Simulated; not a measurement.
# C2FO2 at 2 levels of theory: results, times and hardware

C2FO2 (SMILES FC12O[C]1O2) has 5 atoms, and is taken here as neutral and with spin multiplicity 2. A run at the r²SCAN-D4/def2-SVP level (70 basis functions) took 6.3 s, on 1 thread of an AMD EPYC (Zen 3). Every run below took under ten seconds.

Neighbour distances: C–F 1.30 Å, C–O 1.30 to 1.43 Å, C–C 1.85 Å. Single points, computed with an electronic-structure code. Settings: unrestricted. Hardware for each run: 1 thread of an AMD EPYC (Zen 3).
- r²SCAN-D4 (def2-SVP, 70 functions; no search from other starts): 6.3 s; energy −325.91138 hartree
- HF (STO-3G, 25 functions): 2.0 s; energy −320.36282 hartree

No ratio is drawn from the two times, since the runs differ in settings. A busy host probably lengthened the run of HF/STO-3G.

The r²SCAN-D4/def2-SVP run was launched with `dft run input.yaml --threads 1 --pin off --max-ram 2610MiB --events-out events.jsonl --progress --plain --runs-dir runs`.

Each time is the wall time of a single run on a host shared with other jobs, which makes it rough. The times of the program are those of a development build of December 2026. Unless noted, its times include a search for a lower state from other starts. The results hold for the settings shown, and need not be converged.
